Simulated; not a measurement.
# What HF and r²SCAN cost for CFSSi

CFSSi (SMILES [C]#S#[Si]F) has 4 atoms, and is taken here as neutral and with spin multiplicity 2. A run at the r²SCAN-D4/def2-SVP level (64 basis functions) needed 5.1 s, on 1 thread of an Intel Xeon Platinum 8259CL (Cascade Lake). Every run below took under ten seconds.

Neighbour distances: Si–S 2.37 Å, Si–F 1.63 Å, C–S 1.58 Å. Single points, computed with an electronic-structure code. Settings: unrestricted. Each one ran with 1 thread of an Intel Xeon Platinum 8259CL (Cascade Lake).
- r²SCAN-D4 (def2-SVP, 64 functions; no search from other starts): 5.1 s; energy −825.07159 hartree
- HF (STO-3G, 28 functions): 2.1 s; energy −814.05905 hartree

No cost ratio is given, since the runs differ in settings.

The r²SCAN-D4/def2-SVP run was launched with `dft run input.yaml --threads 1 --pin off --max-ram 2610MiB --events-out events.jsonl --progress --plain --runs-dir runs`.

Times are wall-clock times, each measured once on a shared host, where other jobs can slow it. The times of the program are those of a development build of December 2026. Unless noted, its times include a search for a lower state from other starts. Results belong to these settings; their convergence is not shown here.
